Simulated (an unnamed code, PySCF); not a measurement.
# How long does CCSD(T) take for C3H4ClF3?

C3H4ClF3 (SMILES FC(F)(F)CCCl) has 11 atoms, and is taken here as neutral and with spin multiplicity 1. A run at the CCSD(T)/def2-SVP level (122 basis functions) took 24 s in the unnamed code, on 2 threads of an Intel Xeon at 2.7 GHz.

Neighbour distances: C–Cl 1.78 Å, C–F 1.33 to 1.34 Å, C–C 1.51 Å, C–H 1.10 Å. Single points, run with the unnamed code. Hardware for each run: 2 threads of an Intel Xeon at 2.7 GHz.
- MP2 (def2-TZVPP, 284 functions; 11 frozen orbitals): 11 s; energy −875.39283 hartree, correlation energy −1.43071 hartree
- CCSD(T) (def2-SVP, 122 functions; 11 frozen orbitals): 24 s; energy −874.46362 hartree, correlation energy −1.16547 hartree

No cost ratio is given, since the runs differ in settings.

Neighbour distances: C–Cl 1.78 Å, C–F 1.33 to 1.34 Å, C–C 1.51 Å, C–H 1.10 Å. NMR calculation, run with PySCF 2.14.0 (with in-house routines). Settings: pcSseg-1 (146 functions); density fitting; PBE0. Result: mean C shielding 114.1 ppm, mean H shielding 28.47 ppm, HOMO–LUMO gap 9.32 eV.

Another geometry was used too. Neighbour distances: C–Cl 1.79 Å, C–F 1.33 to 1.34 Å, C–C 1.52 Å, C–H 1.09 Å. Single point, run with the unnamed code. Settings: def2-SVP (122 functions); no search from other starts. r²SCAN-D4 took 2.2 s on 2 threads of an Intel Xeon at 2.7 GHz. Result: energy −875.79093 hartree.

The CCSD(T)/def2-SVP run was launched with `dft run input.yaml --threads 2 --pin off --max-ram 4350MiB --events-out events.jsonl --progress --plain --runs-dir runs`.

Each time is the wall time of a single run on a host shared with other jobs, which makes it rough. The unnamed code was a development build of December 2026, and later builds may differ in speed. Unless noted, its times include a search for a lower state from other starts. Results belong to these settings; their convergence is not shown here.
